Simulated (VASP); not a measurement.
# WB at 2 levels of theory: results, times and hardware

The system is a crystal of composition WB. A run at the r²SCAN level (2 atoms, 13×13×12 k mesh) needed 5.0 min in VASP, with 1 MPI rank on an Intel Xeon Platinum 8481C (Sapphire Rapids). Every run below took under ten minutes.

Starting cell: 2 atoms, space group P-6m2, edges of 2.894, 2.894 and 2.832 Å, angles of 90°, 90° and 120°, 10.27 Å³ per atom. Relaxation of cell and atoms, run with VASP 6.6.1. Settings: plane waves to 500 eV with PAW (B, W_sv); a 12×12×11 k mesh; no spin polarisation. PBE took 2.3 min with 1 MPI rank on an AMD EPYC (Zen 5). Result: relaxed volume 11.56 Å³/atom, no gap.

Another cell: 2 atoms, space group P-6m2, edges of 2.920, 2.920 and 2.848 Å, angles of 90°, 90° and 120°, 10.51 Å³ per atom. Single point with forces and stress, computed with VASP 6.6.1. Settings: plane waves to 550 eV with PAW (B, W_sv); a 13×13×12 k mesh; no spin polarisation. r²SCAN took 5.0 min with 1 MPI rank on an Intel Xeon Platinum 8481C (Sapphire Rapids). Result: no gap, pressure 31.8 GPa.

The time of r²SCAN includes a first step with PBE, which took 84 s.

Each step of the r²SCAN run was launched with `mpirun -np 1 vasp_std > vasp.out`.

Times are wall-clock times, each measured once on a shared host, where other jobs can slow it. The results hold for the settings shown, and need not be converged.
